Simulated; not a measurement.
# What r²SCAN and CCSD(T) cost for C5H6N2Si

C5H6N2Si (SMILES C#Cc1nc[nH]c1[SiH3]) has 14 atoms, and is taken here as neutral and with spin multiplicity 1. A run at the CCSD(T)/def2-SVP level (146 basis functions) finished in 96 s, on 2 threads of an Intel Xeon at 2.5 GHz (Skylake/Cascade Lake). Every run below took under five minutes.

Neighbour distances include: Si–C 1.87 Å, C–N 1.31 to 1.37 Å, C–C 1.21 to 1.42 Å, Si–H 1.49 to 1.50 Å. Single points, computed with an electronic-structure code. Hardware for each run: 2 threads of an Intel Xeon at 2.5 GHz (Skylake/Cascade Lake).

| Method | Basis | Energy (hartree) | Correlation energy (hartree) | Wall time | Notes |
| --- | --- | --- | --- | --- | --- |
| MP2 | def2-TZVPP (343 functions) | −592.00761 | −1.29421 | 62 s | 12 frozen orbitals |
| CCSD(T) | def2-SVP (146 functions) | −591.42727 | −1.15358 | 96 s | 12 frozen orbitals |

No ratio is drawn from the two times, since the runs differ in settings.

Another geometry was used too. Neighbour distances include: Si–C 1.87 Å, C–N 1.30 to 1.37 Å, C–C 1.20 to 1.41 Å, Si–H 1.46 to 1.47 Å. Single point, computed with an electronic-structure code. Settings: def2-SVP (146 functions); no search from other starts. r²SCAN-D4 took 6.6 s on 2 threads of an Intel Xeon at 2.5 GHz (Skylake/Cascade Lake). Result: energy −592.54949 hartree, HOMO–LUMO gap 4.49 eV.

The CCSD(T)/def2-SVP run was launched with `dft run input.yaml --threads 2 --pin off --max-ram 5220MiB --events-out events.jsonl --progress --plain --runs-dir runs`.

Each time is the wall time of a single run on a host shared with other jobs, which makes it rough. The times of the program are those of a development build of December 2026. Unless noted, its times include a search for a lower state from other starts. Results belong to these settings; their convergence is not shown here.
